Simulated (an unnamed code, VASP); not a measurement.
# SrHfBr6 at 2 levels of theory: results, times and hardware

The system is a crystal of composition SrHfBr6. A relaxation of cell and atoms at the r²SCAN+rVV10 level (8 atoms, 4×4×2 k mesh) took 3.0 min in the unnamed code, on 4 threads of an Arm Neoverse V1.

Starting cell: 8 atoms, space group Amm2, edges of 5.969, 5.969 and 10.537 Å, angles of 90°, 90° and 94°, 46.81 Å³ per atom. Relaxation of cell and atoms, run with the unnamed code. Settings: plane waves to 500 eV with PAW; a 4×4×2 k mesh; no spin polarisation. r²SCAN+rVV10 took 3.0 min on 4 threads of an Arm Neoverse V1. Result: relaxed volume 46.92 Å³/atom, gap 1.83 eV.

Starting cell: 8 atoms, space group P1, edges of 6.010, 5.920 and 10.587 Å, angles of 90.6°, 90.3° and 94.8°, 46.92 Å³ per atom. Relaxation of cell and atoms, run with VASP 6.6.1. Settings: plane waves to 600 eV with PAW (Br, Hf_pv, Sr_sv); a 4×4×2 k mesh; no spin polarisation; PBEsol with 1 MPI rank on an Intel Xeon. Result: relaxed volume 46.86 Å³/atom, gap 1.52 eV.

The r²SCAN+rVV10 run was launched with `dft run input.yaml --threads 4 --pin off --max-ram 4608MiB --backend cpu --events-out ev --progress --plain --runs-dir out`.

Times are wall-clock times, each measured once on a shared host, where other jobs can slow it. The times of the unnamed code are those of a development build of December 2026. Gaps are read on the k mesh, which can miss the band edges. The results hold for the settings shown, and need not be converged.
